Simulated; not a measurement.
# InGaNH3S at 2 levels of theory: results, times and hardware

InGaNH3S has 7 atoms, and is taken here as neutral and with spin multiplicity 1. A run at the r²SCAN-D4/def2-SVP level (105 basis functions) finished in 1.2 s, on 2 threads of an Intel Xeon 6975P-C (Granite Rapids). Every run below took under ten seconds.

Neighbour distances include: In–S 2.34 Å, In–N 2.23 Å, Ga–S 2.61 Å, Ga–N 2.35 Å. Single points, computed with an electronic-structure code. Hardware for each run: 2 threads of an Intel Xeon 6975P-C (Granite Rapids).
- r²SCAN-D4 (def2-SVP, 105 functions; no search from other starts; core potential): 1.2 s; energy −2569.39810 hartree, HOMO–LUMO gap 3.13 eV
- HF (STO-3G, 62 functions): 3.3 s; energy −8032.44452 hartree

No ratio is drawn from the two times, since the runs differ in settings.

The r²SCAN-D4/def2-SVP run was launched with `dft run input.yaml --threads 2 --pin off --max-ram 4350MiB --events-out events.jsonl --progress --plain --runs-dir runs`.

Each time is the wall time of a single run on a shared host, where other jobs can slow it. The times of the program are those of a development build of December 2026. Unless noted, its times include a search for a lower state from other starts. The results hold for the settings shown, and need not be converged.
